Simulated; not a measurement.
C3H4FGeNS: results and run times by method

C3H4FGeNS (SMILES Fc1scn[c]1[GeH3]) has 11 atoms, and is taken here as neutral and with spin multiplicity 1. A run at the CCSD(T)/def2-SVP level (140 basis functions) needed 75 s, on 2 threads of an Intel Xeon at 2.5 GHz (Skylake/Cascade Lake). Every run below took under five minutes.

Neighbour distances include: Ge–C 1.94 Å, C–S 1.73 to 1.74 Å, C–F 1.32 Å, C–N 1.29 to 1.37 Å. Single points, run with an electronic-structure code. Each one ran with 2 threads of an Intel Xeon at 2.5 GHz (Skylake/Cascade Lake).

Method   Basis                       Energy (hartree)  Correlation energy (hartree)  Wall time  Notes
MP2      def2-TZVPP (301 functions)  −2744.13623       −1.34676                      36 s       19 frozen orbitals
CCSD(T)  def2-SVP (140 functions)    −2743.23381       −1.16834                      75 s       19 frozen orbitals

No ratio is drawn from the two times, since the runs differ in settings.

Another geometry was used too. Neighbour distances include: Ge–C 1.94 Å, C–S 1.73 to 1.74 Å, C–F 1.33 Å, C–N 1.28 to 1.36 Å. Single point, run with an electronic-structure code. Settings: def2-SVP (140 functions); no search from other starts. r²SCAN-D4 took 12 s on 2 threads of an Intel Xeon at 2.5 GHz (Skylake/Cascade Lake). Result: energy −2745.72018 hartree, HOMO–LUMO gap 4.72 eV.

The CCSD(T)/def2-SVP run was launched with:
    dft run input.yaml --threads 2 --pin off --max-ram 5220MiB --events-out events.jsonl --progress --plain --runs-dir runs

Times are wall-clock times, each measured once on a shared host, where other jobs can slow it. The times of the program are those of a development build of December 2026. Unless noted, its times include a search for a lower state from other starts. Results belong to these settings; their convergence is not shown here.
